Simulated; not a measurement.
# What PBE and r²SCAN cost for Ir3BN4

The system is a crystal of composition Ir3BN4. A run at the r²SCAN level (8 atoms, 8×8×8 k mesh) finished in 22 s, on 1 thread of an Intel Xeon Platinum 8259CL (Cascade Lake). Every run below took under five minutes.

Cell: 8 atoms, space group P-43m, edges of 4.379 Å, angles of 90°, 10.49 Å³ per atom. Single points with forces and stress, computed with an electronic-structure code. Settings: an 8×8×8 k mesh; no spin polarisation. Hardware for each run: 1 thread of an Intel Xeon Platinum 8259CL (Cascade Lake).

| Method | Basis | Gap (eV) | Pressure (GPa) | Largest force (eV/Å) | Wall time | Notes |
| --- | --- | --- | --- | --- | --- | --- |
| PBE | PAW, 420 eV | none | 0.0 | 0.000 | 2.6 min | also bands on a path, DOS, Bader charges and populations |
| r²SCAN | PAW, 500 eV | none | −4.6 | 0.097 | 22 s |  |

No ratio is drawn from the two times, since the runs differ in settings.

The r²SCAN run was launched with `dft run input.yaml --threads 1 --pin off --max-ram 2560MiB --backend cpu --events-out ev --progress --plain --runs-dir out`.

Each time is the wall time of a single run on a host shared with other jobs, which makes it rough. The program was a development build of December 2026, and later builds may differ in speed. Results belong to these settings; their convergence is not shown here.
